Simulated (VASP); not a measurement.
# CH4 at 3 levels of theory: results, times and hardware

The system is a periodic cell of composition CH4. A run at the r²SCAN level (5 atoms, 1×1×1 k mesh) finished in 14 min in VASP, with 1 MPI rank on an AMD EPYC (Zen 5).

Starting cell: 5 atoms, edges of 15.000, 15.500 and 16.000 Å, angles of 90°. Relaxations of the atoms, computed with VASP 6.6.1. Settings: plane waves to 520 eV with PAW (C, H); a 1×1×1 k mesh; no spin polarisation; symmetry off.

| Method | Gap (eV) | Wall time | Hardware |
| --- | --- | --- | --- |
| PBE | 8.97 | 51 min | 1 MPI rank, Intel Xeon Platinum 8259CL (Cascade Lake) |
| PBEsol | 8.93 | 18 min | 1 MPI rank, Intel Xeon Platinum 8488C (Sapphire Rapids) |

No ratio is drawn from the two times, since the runs differ in hardware.

Cell: 5 atoms, edges of 15.000, 15.500 and 16.000 Å, angles of 90°. Its atoms' positions may differ from those above. Single point with forces and stress, computed with VASP 6.6.1. Settings: plane waves to 580 eV with PAW (C, H); a 1×1×1 k mesh; no spin polarisation; symmetry off. r²SCAN took 14 min with 1 MPI rank on an AMD EPYC (Zen 5). Result: gap 9.77 eV, largest force 0.060 eV/Å.

The time of r²SCAN includes a first step with PBE, which took 3.6 min.

Each step of the r²SCAN run was launched with `mpirun -np 1 vasp_gam > vasp.out`.

Each time is the wall time of a single run on a host shared with other jobs, which makes it rough. Gaps lie between the cell's highest filled and lowest empty level on the k mesh. The results hold for the settings shown, and need not be converged.
